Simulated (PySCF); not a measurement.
# How long does B3LYP take for C3H7GeN?

C3H7GeN (SMILES C[CH2][GeH2][C]#N) has 12 atoms, and is taken here as neutral and with spin multiplicity 1. An NMR calculation at the B3LYP/pcSseg-1 level (144 basis functions) needed 14 s in PySCF, on 1 thread of an Arm Neoverse V1. Every run below took under a minute.

Neighbour distances include: Ge–C 1.93 to 1.95 Å, C–N 1.16 Å, C–C 1.52 Å, Ge–H 1.53 to 1.54 Å. NMR calculations, computed with PySCF 2.14.0 (with in-house routines). Settings: pcSseg-1 (144 functions); density fitting.
- LDA: 17 s on 1 thread of an Arm Neoverse V1; mean C shielding 133.0 ppm, mean H shielding 28.58 ppm, HOMO–LUMO gap 6.43 eV
- PBE: 19 s on 1 thread of an Arm Neoverse V1; mean C shielding 133.4 ppm, mean H shielding 29.05 ppm, HOMO–LUMO gap 6.56 eV
- B3LYP: 14 s on 1 thread of an Arm Neoverse V1; mean C shielding 131.6 ppm, mean H shielding 29.29 ppm, HOMO–LUMO gap 8.31 eV
- PBE0: 19 s on 1 thread of an Arm Neoverse N1; mean C shielding 137.0 ppm, mean H shielding 29.18 ppm, HOMO–LUMO gap 8.76 eV

On like hardware and at like settings, B3LYP took about 0.71 times as long as PBE. A ratio under one can come from fewer iterations or a quieter host. No ratio to PBE is drawn for PBE0, since the runs differ in hardware.

Each time is the wall time of a single run on a host shared with other jobs, which makes it rough. The results hold for the settings shown, and need not be converged.
